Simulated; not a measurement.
# AlSnNH4: results and run times by method

AlSnNH4 has 7 atoms, and is taken here as neutral and with spin multiplicity 1. A run at the r²SCAN-D4/def2-SVP level (78 basis functions) needed 4.2 s, on 1 thread of an Intel Xeon at 2.5 GHz (Skylake/Cascade Lake). Every run below took under ten seconds.

Neighbour distances include: Al–Sn 2.65 Å, Sn–N 2.01 Å, Al–N 1.87 Å, Al–H 1.52 to 1.73 Å. Single points, computed with an electronic-structure code. Each one ran with 1 thread of an Intel Xeon at 2.5 GHz (Skylake/Cascade Lake).

| Method | Basis | Energy (hartree) | Wall time | Notes |
| --- | --- | --- | --- | --- |
| r²SCAN-D4 | def2-SVP (78 functions) | −513.76667 | 4.2 s | no search from other starts; core potential |
| HF | STO-3G (45 functions) | −6258.28850 | 2.2 s |  |

No cost ratio is given, since the runs differ in settings.

The r²SCAN-D4/def2-SVP run was launched with `dft run input.yaml --threads 1 --pin off --max-ram 2610MiB --events-out events.jsonl --progress --plain --runs-dir runs`.

Times are wall-clock times, each measured once on a shared host, where other jobs can slow it. The program was a development build of December 2026, and later builds may differ in speed. Unless noted, its times include a search for a lower state from other starts. Results belong to these settings; their convergence is not shown here.
